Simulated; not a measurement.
# CH3AlClGe at 2 levels of theory: results, times and hardware

CH3AlClGe (SMILES [Cl][Al+][CH2][GeH]) has 7 atoms, and is taken here with a charge of +1 and with spin multiplicity 1. A run at the r²SCAN-D4/def2-SVP level (97 basis functions) took 2.9 s, on 1 thread of an Intel Xeon Platinum 8259CL (Cascade Lake). Every run below took under ten seconds.

Neighbour distances include: Ge–C 2.14 Å, Al–Cl 1.99 Å, Al–C 1.95 Å, Ge–H 1.62 Å. Single points, computed with an electronic-structure code. Hardware for each run: 1 thread of an Intel Xeon Platinum 8259CL (Cascade Lake).

| Method | Basis | Energy (hartree) | HOMO–LUMO gap (eV) | Wall time | Notes |
| --- | --- | --- | --- | --- | --- |
| r²SCAN-D4 | def2-SVP (97 functions) | −2818.68948 | 2.63 | 2.9 s | no search from other starts |
| HF | STO-3G (44 functions) | −2784.35305 | – | 0.54 s |  |

No cost ratio is given, since the runs differ in settings.

The r²SCAN-D4/def2-SVP run was launched with `dft run input.yaml --threads 1 --pin off --max-ram 2610MiB --events-out events.jsonl --progress --plain --runs-dir runs`.

Times are wall-clock times, each measured once on a host shared with other jobs, which makes it rough. The program was a development build of December 2026, and later builds may differ in speed. Unless noted, its times include a search for a lower state from other starts. Results belong to these settings; their convergence is not shown here.
